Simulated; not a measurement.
# What PBE and r²SCAN cost for Rh2Sn

The system is a crystal of composition Rh2Sn. A relaxation of cell and atoms at the r²SCAN level (12 atoms, 8×10×6 k mesh) finished in 4.3 min, on 8 threads of an Arm Neoverse V1.

Starting cell: 12 atoms, space group Pnma, edges of 5.610, 4.269 and 8.103 Å, angles of 90°, 16.17 Å³ per atom. Relaxations of cell and atoms, run with an electronic-structure code. Settings: an 8×10×6 k mesh; no spin polarisation.

| Method | Basis | Relaxed volume (Å³/atom) | Gap (eV) | Wall time | Hardware |
| --- | --- | --- | --- | --- | --- |
| PBE | PAW, 420 eV | 16.15 | none | 3.1 min | 4 threads, AMD EPYC 7R43 (Zen 3) |
| r²SCAN | PAW, 500 eV | 15.72 | none | 4.3 min | 8 threads, Arm Neoverse V1 |

No ratio is drawn from the two times, since the runs differ in hardware and settings.

The r²SCAN run was launched with `dft run input.yaml --threads 8 --pin off --max-ram 20480MiB --backend cpu --events-out ev --progress --plain --runs-dir out`.

Each time is the wall time of a single run on a shared host, where other jobs can slow it. The times of the program are those of a development build of December 2026. The results hold for the settings shown, and need not be converged.
